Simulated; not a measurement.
# Timings for Bi2O5: PBE and r²SCAN

The system is a crystal of composition Bi2O5. A run at the r²SCAN level (7 atoms, 6×6×10 k mesh) needed 76 s, on 1 thread of an Intel Xeon at 2.7 GHz, building on an earlier run. Every run below took under five minutes.

Cell: 7 atoms, space group Cm, edges of 5.472, 5.472 and 3.685 Å, angles of 109.3°, 109.3° and 86.9°, 14.02 Å³ per atom. Single points, run with an electronic-structure code. Settings: a 6×6×10 k mesh; no spin polarisation. Each one ran with 1 thread of an Intel Xeon at 2.7 GHz.
- PBE (plane waves to 420 eV with PAW; also forces, stress, bands on a path, DOS, Bader charges, populations and fields on a grid): 4.8 min; no gap, pressure 0.0 GPa
- r²SCAN (plane waves to 500 eV with PAW; started from an earlier run; also analysis of states): 76 s; gap 0.07 eV

No ratio is drawn from the two times, since the runs differ in settings.

The r²SCAN run was launched with `dft run input.yaml --threads 1 --pin off --max-ram 2560MiB --backend cpu --events-out ev --progress --plain --runs-dir out`.

Each time is the wall time of a single run on a host shared with other jobs, which makes it rough. The times of the program are those of a development build of December 2026. Gaps are read on the k mesh, which can miss the band edges. Results belong to these settings; their convergence is not shown here.
